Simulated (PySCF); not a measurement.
# C6H15BS at 3 levels of theory: results, times and hardware

C6H15BS (SMILES C[S+](C)[BH-]1CCCC1) has 23 atoms, and is taken here as neutral and with spin multiplicity 1. A run at the ωB97X-D3(BJ)/ma-def2-SVP level (223 basis functions) needed 18 s in PySCF, on 1 thread of an Intel Xeon Platinum 8488C (Sapphire Rapids). Every run below took under five minutes.

Neighbour distances include: C–S 1.80 Å, B–S 2.00 Å, C–C 1.53 to 1.54 Å, B–C 1.63 to 1.64 Å. Single points, run with PySCF 2.14.0 (with in-house routines). Settings: density fitting. Hardware for each run: 1 thread of an Intel Xeon Platinum 8488C (Sapphire Rapids).
- BP86 (def2-SVPD, 287 functions; continuum solvent, acetone): 22 s; energy −660.45139 hartree, HOMO–LUMO gap 6.02 eV, dipole 5.66 D
- r²SCAN-D3(BJ) (def2-SVPD, 287 functions): 93 s; energy −660.22352 hartree, HOMO–LUMO gap 6.13 eV, dipole 4.38 D
- ωB97X-D3(BJ) (ma-def2-SVP, 223 functions): 18 s; energy −660.59891 hartree, HOMO–LUMO gap 11.16 eV, dipole 4.58 D

No ratio to BP86/def2-SVPD is drawn for r²SCAN-D3(BJ)/def2-SVPD or ωB97X-D3(BJ)/ma-def2-SVP, since the runs differ in settings.

Each time is the wall time of a single run on a host shared with other jobs, which makes it rough. Results belong to these settings; their convergence is not shown here.
